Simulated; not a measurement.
# The cost of calculations on CH2ClSi

CH2ClSi has 5 atoms, and is taken here with a charge of +1 and with spin multiplicity 1. A run at the CCSD(T)/def2-TZVPP level (143 basis functions) took 11 s, on 2 threads of an Arm Neoverse V1. Every run below took under a minute.

Neighbour distances: Si–Cl 2.21 Å, C–Cl 1.85 Å, Si–C 1.88 Å, C–H 1.09 Å. Single points, computed with an electronic-structure code. Settings: def2-TZVPP (143 functions). Each one ran with 2 threads of an Arm Neoverse V1.

| Method | Energy (hartree) | Correlation energy (hartree) | HOMO–LUMO gap (eV) | Wall time | Notes |
| --- | --- | --- | --- | --- | --- |
| PBE-D4 | −788.31903 | – | – | 1.4 s |  |
| r²SCAN-D4 | −788.61460 | – | – | 3.1 s |  |
| B3LYP-D4 | −788.74113 | – | – | 2.0 s |  |
| PBE0-D4 | −788.38158 | – | 5.31 | 1.8 s |  |
| ωB97M-V | −788.64672 | – | – | 6.5 s |  |
| CCSD(T) | −787.67741 | −0.49386 | – | 11 s | 11 frozen orbitals |

With matching settings and hardware, r²SCAN-D4 took about 2.2 times as long as PBE-D4, ωB97M-V about 4.7 times and CCSD(T) about 7.5 times.

The CCSD(T) run was launched with `dft run in.yaml --threads 2 --pin off --events-out ev --progress --plain --max-ram 4352MiB`.

Times are wall-clock times, each measured once on a host shared with other jobs, which makes it rough. The program was a development build of December 2026, and later builds may differ in speed. Unless noted, its times include a search for a lower state from other starts. The results hold for the settings shown, and need not be converged.
